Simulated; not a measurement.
# What LDA and CCSD(T) cost for C3H8SSi

C3H8SSi (SMILES C1CSC[SiH2]1) has 13 atoms, and is taken here as neutral and with spin multiplicity 1. A run at the CCSD(T)/def2-TZVPP level (289 basis functions) finished in 4.3 min, on 4 threads of an Arm Neoverse V1. Every run below took under five minutes.

Neighbour distances include: C–S 1.81 Å, Si–C 1.89 Å, C–C 1.53 Å, Si–H 1.49 Å. Single points, computed with an electronic-structure code. Hardware for each run: 4 threads of an Arm Neoverse V1.

| Method | Basis | Energy (hartree) | Correlation energy (hartree) | HOMO–LUMO gap (eV) | Dipole (D) | Wall time | Notes |
| --- | --- | --- | --- | --- | --- | --- | --- |
| LDA | def2-TZVPP (289 functions) | −803.23275 | – | 4.50 | – | 1.8 s |  |
| revPBE-D4 | def2-TZVPP (289 functions) | −806.75741 | – | 4.65 | – | 2.9 s |  |
| B97M-V | def2-TZVPP (289 functions) | −806.72017 | – | 5.16 | – | 14 s |  |
| r²SCAN-D4 | def2-TZVPP (289 functions) | −806.76604 | – | 5.15 | 1.33 | 7.0 s | also forces |
| CAM-B3LYP-D4 | def2-TZVPP (289 functions) | −806.84416 | – | 8.97 | – | 6.5 s |  |
| HSE06-D4 | def2-TZVPP (289 functions) | −806.47361 | – | 5.90 | – | 7.0 s |  |
| PBE0-D4 | def2-TZVPP (289 functions) | −806.49587 | – | 6.68 | – | 5.5 s |  |
| PBE-QIDH | def2-TZVPP (289 functions) | −806.29999 | – | – | – | 9.5 s | 13 frozen orbitals |
| MP2 | def2-QZVPP (551 functions) | −805.69365 | −0.87290 | – | – | 52 s | 13 frozen orbitals |
| RPA@PBE | def2-TZVPP (289 functions) | −806.13308 | −1.39677 | – | – | 7.5 s | 13 frozen orbitals |
| CCSD(T) | def2-TZVPP (289 functions) | −805.70744 | −0.91241 | – | – | 4.3 min | 13 frozen orbitals |

With matching settings and hardware, PBE-QIDH/def2-TZVPP took about 5.4 times as long as LDA/def2-TZVPP, RPA@PBE/def2-TZVPP about 4.3 times and CCSD(T)/def2-TZVPP about 150 times. No ratio to LDA/def2-TZVPP is drawn for r²SCAN-D4/def2-TZVPP or MP2/def2-QZVPP, since the runs differ in settings.

Each time is the wall time of a single run on a host shared with other jobs, which makes it rough. The program was a development build of December 2026, and later builds may differ in speed. Unless noted, its times include a search for a lower state from other starts. The results hold for the settings shown, and need not be converged.
